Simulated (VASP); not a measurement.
Timings for MoGe23: PBEsol and HSE06

The system is a supercell of composition MoGe23. A run at the HSE06 level (24 atoms, 2×2×2 k mesh) needed 87 min in VASP, with 4 MPI ranks on an Intel Xeon Platinum 8259CL (Cascade Lake).

Cell: 24 atoms, edges of 12.001, 8.001 and 8.001 Å, angles of 60°, 22.64 Å³ per atom. Single points with forces, stress and populations, run with VASP 6.6.1. Settings: plane waves to 350 eV with PAW (Ge_d, Mo_sv); a 2×2×2 k mesh; spin-polarised; symmetry off; total moment held. Hardware for each run: 4 MPI ranks on an Intel Xeon Platinum 8259CL (Cascade Lake).

Method  Largest force (eV/Å)  Net moment (μB)  Wall time  Notes
PBEsol  0.272                 2.00             13 min
HSE06   0.138                 2.00             87 min     PRECFOCK = Fast; NKRED = 2

No cost ratio is given, since the runs differ in settings. The time of HSE06 includes a first step with PBE, which took 11 min.

Each step of the HSE06 run was launched with:
    mpirun -np 4 vasp_std > vasp.out

Times are wall-clock times, each measured once on a host shared with other jobs, which makes it rough. The results hold for the settings shown, and need not be converged.
